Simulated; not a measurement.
# CH2F3S: results and run times by method

CH2F3S (SMILES FC(F)F.[SH-]) has 7 atoms, and is taken here with a charge of −1 and with spin multiplicity 1. A run at the CCSD(T)/pcseg-1 level (84 basis functions) took 18 s, on 1 thread of an Intel Xeon at 2.5 GHz (Skylake/Cascade Lake).

Neighbour distances: C–F 1.33 Å, S–H 1.35 Å, C–H 1.10 Å. No bond of normal length joins CHF3 and HS, which come within 2.94 Å. Single points, computed with an electronic-structure code. Settings: pcseg-1 (84 functions). Each run used 1 thread of an Intel Xeon at 2.5 GHz (Skylake/Cascade Lake).

| Method | Energy (hartree) | Correlation energy (hartree) | Wall time | Notes |
| --- | --- | --- | --- | --- |
| PBE | −736.48472 | – | 3.3 s |  |
| RPBE-D4 | −736.92136 | – | 3.3 s |  |
| B97M-V | −736.74031 | – | 15 s |  |
| HF | −734.77349 | – | 2.7 s |  |
| B3LYP-D4 | −737.01115 | – | 5.4 s |  |
| PBE0-D4 | −736.51333 | – | 4.2 s |  |
| ωB97M-V | −736.85933 | – | 17 s |  |
| B2PLYP | −736.56184 | – | 6.9 s | 9 frozen orbitals |
| MP2 | −735.58884 | −0.81535 | 3.3 s | 9 frozen orbitals |
| RPA@PBE | −735.94250 | −1.21114 | 5.7 s | 9 frozen orbitals |
| CCSD(T) | −735.63014 | −0.85664 | 18 s | 9 frozen orbitals |

At the same numerical settings on the same kind of machine, ωB97M-V took about 5.3 times as long as PBE, B2PLYP about 2.1 times and RPA@PBE about 1.7 times. No ratio to PBE is drawn for MP2 or CCSD(T), because of different settings or possibly different loads on the hosts. MP2 gives 95 % of the correlation energy of CCSD(T). A busy host probably lengthened the run of HF.

The CCSD(T) run was launched with `dft run molecule.yaml --threads 1 --pin off --max-ram 2610MiB --events-out events.jsonl --progress --plain --runs-dir runs`.

Each time is the wall time of a single run on a host shared with other jobs, which makes it rough. The times of the program are those of a development build of December 2026. Unless noted, its times include a search for a lower state from other starts. The results hold for the settings shown, and need not be converged.
